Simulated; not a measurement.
# What PBE and CCSD(T) cost for MgAlH2OCl

MgAlH2OCl (SMILES [OH][AlH][Mg][Cl]) has 6 atoms, and is taken here as neutral and with spin multiplicity 1. A run at the CCSD(T)/def2-TZVPP level (175 basis functions) finished in 61 s, on 2 threads of an Arm Neoverse V1. Every run below took under five minutes.

Neighbour distances include: Mg–Cl 2.20 Å, Mg–Al 2.70 Å, Al–O 1.71 Å, Al–H 1.60 Å. Single points, computed with an electronic-structure code. Settings: def2-TZVPP (175 functions). Each run used 2 threads of an Arm Neoverse V1.
- PBE-D4: 2.3 s; energy −978.78864 hartree
- r²SCAN-D4: 4.8 s; energy −979.19600 hartree
- B3LYP-D4: 2.8 s; energy −979.38577 hartree
- PBE0-D4: 3.1 s; energy −978.86734 hartree, HOMO–LUMO gap 4.90 eV
- ωB97M-V: 11 s; energy −979.24220 hartree
- CCSD(T) (12 frozen orbitals): 61 s; energy −978.00627 hartree, correlation energy −0.75861 hartree

At the same numerical settings on the same kind of machine, r²SCAN-D4 took about 2.1 times as long as PBE-D4, ωB97M-V about 4.7 times and CCSD(T) about 27 times.

The CCSD(T) run was launched with `dft run in.yaml --threads 2 --pin off --events-out ev --progress --plain --max-ram 4352MiB`.

Times are wall-clock times, each measured once on a shared host, where other jobs can slow it. The times of the program are those of a development build of December 2026. Unless noted, its times include a search for a lower state from other starts. Results belong to these settings; their convergence is not shown here.
